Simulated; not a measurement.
# C5H7FSi at 2 levels of theory: results, times and hardware

C5H7FSi (SMILES CC1=C(F)[SiH2]C=C1) has 14 atoms, and is taken here as neutral and with spin multiplicity 1. A run at the r²SCAN-D4/def2-SVP level (137 basis functions) finished in 1.9 s, on 4 threads of an Arm Neoverse V1. Every run below took under ten seconds.

Neighbour distances include: Si–C 1.88 to 1.90 Å, C–F 1.35 Å, C–C 1.34 to 1.49 Å, Si–H 1.46 Å. Single points, run with an electronic-structure code. Hardware for each run: 4 threads of an Arm Neoverse V1.

| Method | Basis | Energy (hartree) | Wall time | Notes |
| --- | --- | --- | --- | --- |
| r²SCAN-D4 | def2-SVP (137 functions) | −583.53658 | 1.9 s | no search from other starts |
| HF | STO-3G (46 functions) | −574.70500 | 0.18 s |  |

No ratio is drawn from the two times, since the runs differ in settings.

The r²SCAN-D4/def2-SVP run was launched with `dft run input.yaml --threads 4 --pin off --max-ram 7830MiB --events-out events.jsonl --progress --plain --runs-dir runs`.

Each time is the wall time of a single run on a host shared with other jobs, which makes it rough. The times of the program are those of a development build of December 2026. Unless noted, its times include a search for a lower state from other starts. Results belong to these settings; their convergence is not shown here.
